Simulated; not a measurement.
# What r²SCAN and CCSD(T) cost for CH5AlO2

CH5AlO2 has 9 atoms, and is taken here as neutral and with spin multiplicity 1. A run at the CCSD(T)/def2-TZVP level (160 basis functions) took 32 s, on 2 threads of an Arm Neoverse V1. Every run below took under a minute.

Neighbour distances include: Al–O 1.75 to 2.01 Å, Al–C 2.38 Å, C–O 1.36 to 1.45 Å, Al–H 1.54 Å. Single points, run with an electronic-structure code. Each run used 2 threads of an Arm Neoverse V1.
- r²SCAN-D4 (def2-SVP, 85 functions; no search from other starts): 1.4 s; energy −433.66771 hartree
- HF (STO-3G, 29 functions): 0.12 s; energy −427.06015 hartree

No cost ratio is given, since the runs differ in settings.

Another geometry was used too. Neighbour distances include: Al–O 1.81 to 2.01 Å, Al–C 2.41 Å, C–O 1.34 to 1.52 Å, Al–H 1.59 Å. Single point, run with an electronic-structure code. Settings: def2-TZVP (160 functions). CCSD(T) (8 frozen orbitals) took 32 s on 2 threads of an Arm Neoverse V1. Result: energy −433.32414 hartree, correlation energy −0.77372 hartree.

The CCSD(T)/def2-TZVP run was launched with `dft run input.yaml --threads 2 --pin off --max-ram 4350MiB --events-out events.jsonl --progress --plain --runs-dir runs`.

Each time is the wall time of a single run on a shared host, where other jobs can slow it. The program was a development build of December 2026, and later builds may differ in speed. Unless noted, its times include a search for a lower state from other starts. The results hold for the settings shown, and need not be converged.
